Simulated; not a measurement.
# The cost of calculations on GdRuSi

The system is a periodic cell of composition GdRuSi. A run at the r²SCAN level (24 atoms, 3×3×3 k mesh) took 35 s, on 8 threads of an Intel Xeon 6975P-C (Granite Rapids).

Cell: 24 atoms, space group P4/nmm, edges of 8.330, 8.330 and 8.835 Å, angles of 118.1°, 118.1° and 90°, 19.04 Å³ per atom. Single point with forces, stress and populations, run with an electronic-structure code. Settings: plane waves to 420 eV with PAW; a 3×3×3 k mesh; spin-polarised. PBEsol took 21 s on 8 threads of an Arm Neoverse V2. Result: no gap, pressure −0.1 GPa, largest force 0.025 eV/Å, net moment 58.60 μB.

Another cell: 24 atoms, space group P4/nmm, edges of 8.372, 8.372 and 8.955 Å, angles of 117.9°, 117.9° and 90°, 19.62 Å³ per atom. Single point with forces, stress, populations and fields on a grid, computed with an electronic-structure code. Settings: plane waves to 500 eV with PAW; a 3×3×3 k mesh; spin-polarised. r²SCAN took 35 s on 8 threads of an Intel Xeon 6975P-C (Granite Rapids). Result: no gap, pressure 0.0 GPa, largest force 0.077 eV/Å, net moment 61.71 μB.

The r²SCAN run was launched with `dft run input.yaml --threads 8 --pin off --max-ram 14336MiB --backend cpu --events-out ev --progress --plain --runs-dir out`.

Each time is the wall time of a single run on a shared host, where other jobs can slow it. The times of the program are those of a development build of December 2026. Some runs may not have reached the lowest state. The results hold for the settings shown, and need not be converged.
